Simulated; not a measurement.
Timings for MgSiPH5: HF and r²SCAN

MgSiPH5 (SMILES [MgH2-][PH+]=[SiH2]) has 8 atoms, and is taken here as neutral and with spin multiplicity 1. A run at the r²SCAN-D4/def2-SVP level (79 basis functions) took 1.2 s, on 2 threads of an Intel Xeon at 2.7 GHz. Every run below took under ten seconds.

Neighbour distances include: Si–P 2.10 Å, Mg–P 2.86 Å, P–H 1.40 Å, Si–H 1.46 to 1.47 Å. Single points, run with an electronic-structure code. Each one ran with 2 threads of an Intel Xeon at 2.7 GHz.

Method     Basis                    Energy (hartree)  Wall time  Notes
r²SCAN-D4  def2-SVP (79 functions)  −833.49569        1.2 s      no search from other starts
HF         STO-3G (32 functions)    −822.39406        0.22 s

No cost ratio is given, since the runs differ in settings.

The r²SCAN-D4/def2-SVP run was launched with:
    dft run input.yaml --threads 2 --pin off --max-ram 4350MiB --events-out events.jsonl --progress --plain --runs-dir runs

Times are wall-clock times, each measured once on a host shared with other jobs, which makes it rough. The times of the program are those of a development build of December 2026. Unless noted, its times include a search for a lower state from other starts. The results hold for the settings shown, and need not be converged.
